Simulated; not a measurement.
# Timings for GeH5SF: PBE and B3LYP

GeH5SF has 8 atoms, and is taken here as neutral and with spin multiplicity 1. A geometry optimisation at the B3LYP/def2-SVP level (89 basis functions) needed 50 s, on 2 threads of an Arm Neoverse N1. Every run below took under a minute.

Neighbour distances at the start: Ge–S 2.26 Å, Ge–H 1.53 to 1.55 Å, S–H 1.35 Å, F–H 0.93 Å. No bond of normal length joins GeH4S and HF, which come within 2.59 Å. Geometry optimisation, computed with an electronic-structure code. Settings: def2-SVP (89 functions). B3LYP took 50 s on 2 threads of an Arm Neoverse N1. Result: energy −2577.65517 hartree, dipole 2.38 D.

Neighbour distances at the start: Ge–S 2.26 Å, Ge–H 1.54 to 1.55 Å, S–H 1.37 Å, F–H 0.94 Å. No bond of normal length joins GeH4S and HF, which come within 2.59 Å. Geometry optimisation, computed with an electronic-structure code. Settings: def2-mTZVP (92 functions). PBE-D4 took 22 s on 2 threads of an Intel Xeon Platinum 8259CL (Cascade Lake). Result: energy −2577.51247 hartree, dipole 3.43 D.

The B3LYP/def2-SVP run was launched with `dft run input.yaml --threads 2 --pin off --max-ram 3072MiB --backend cpu --events-out ev --progress --plain --runs-dir out`.

Times are wall-clock times, each measured once on a shared host, where other jobs can slow it. The program was a development build of December 2026, and later builds may differ in speed. Unless noted, its times include a search for a lower state from other starts. Results belong to these settings; their convergence is not shown here.
